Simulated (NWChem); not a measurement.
The cost of calculations on C3H9OSi

C3H9OSi (SMILES C[Si](C)(C)[O-]) has 14 atoms, and is taken here with a charge of −1 and with spin multiplicity 1. A run at the PBE0/def2-SVP level (119 basis functions) needed 21 s in NWChem, on 1 thread of an AMD EPYC 9R45 (Zen 5). Every run below took under a minute.

Neighbour distances: Si–O 1.56 Å, Si–C 1.92 Å, C–H 1.10 Å. Single points with forces, computed with NWChem 7.3.0.

Method  Basis                     Energy (hartree)  HOMO–LUMO gap (eV)  Wall time  Hardware                                        Notes
HF      def2-SVP (119 functions)  −482.45246        –                   20 s       1 thread, AMD EPYC 9R45 (Zen 5)
B3LYP   6-31G* (97 functions)     −484.53562        6.76                57 s       1 thread, Intel Xeon Platinum 8375C (Ice Lake)  Cartesian functions
PBE0    def2-SVP (119 functions)  −483.93940        –                   21 s       1 thread, AMD EPYC 9R45 (Zen 5)

No ratio to HF/def2-SVP is drawn for B3LYP/6-31G* or PBE0/def2-SVP, since the runs differ in hardware or settings.

The PBE0/def2-SVP run was launched with:
    nwchem work.nw > work.out

Each time is the wall time of a single run on a host shared with other jobs, which makes it rough. Results belong to these settings; their convergence is not shown here.
